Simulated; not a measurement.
# C5H8: results and run times by method

C5H8 has 13 atoms, and is taken here with a charge of +1 and with spin multiplicity 2. A run at the CCSD(T)/def2-SVP level (110 basis functions) finished in 43 s, on 2 threads of an Arm Neoverse V1. Every run below took under a minute.

Neighbour distances: C–C 1.40 to 1.53 Å, C–H 1.08 to 1.11 Å. Single points, computed with an electronic-structure code. Settings: unrestricted. Each run used 4 threads of an AMD EPYC (Zen 3).

| Method | Basis | Energy (hartree) | Wall time | Notes |
| --- | --- | --- | --- | --- |
| LDA | def2-TZVPP | −193.23542 | 6.7 s |  |
| PBE-D4 | def2-TZVPP | −194.81762 | 7.8 s |  |
| r²SCAN-D4 | def2-TZVPP | −194.96073 | 15 s |  |
| B3LYP-D4 | def2-TZVPP | −195.09711 | 16 s |  |
| PBE0-D4 | def2-SVP (110 functions) | −194.63561 | 5.2 s |  |
| ωB97M-V | def2-TZVPP | −194.97241 | 33 s |  |
| B2PLYP | def2-TZVPP | −194.88594 | 24 s | 5 frozen orbitals |

No ratio to PBE-D4/def2-TZVPP is drawn for the higher levels, because of different settings or searches for a lower state.

Another geometry was used too. Neighbour distances: C–C 1.41 to 1.55 Å, C–H 1.10 to 1.12 Å. Single points, run with an electronic-structure code. Settings: unrestricted. Each one ran with 2 threads of an Arm Neoverse V1.

| Method | Basis | Energy (hartree) | Correlation energy (hartree) | Wall time | Notes |
| --- | --- | --- | --- | --- | --- |
| MP2 | def2-TZVPP | −194.53807 | −0.77655 | 12 s | 5 frozen orbitals |
| CCSD(T) | def2-SVP (110 functions) | −194.27473 | −0.72611 | 43 s | 5 frozen orbitals |

No ratio is drawn from the two times, since the runs differ in settings.

The CCSD(T)/def2-SVP run was launched with `dft run input.yaml --threads 2 --pin off --max-ram 4350MiB --events-out events.jsonl --progress --plain --runs-dir runs`.

Times are wall-clock times, each measured once on a shared host, where other jobs can slow it. The times of the program are those of a development build of December 2026. Unless noted, its times include a search for a lower state from other starts. Results belong to these settings; their convergence is not shown here.
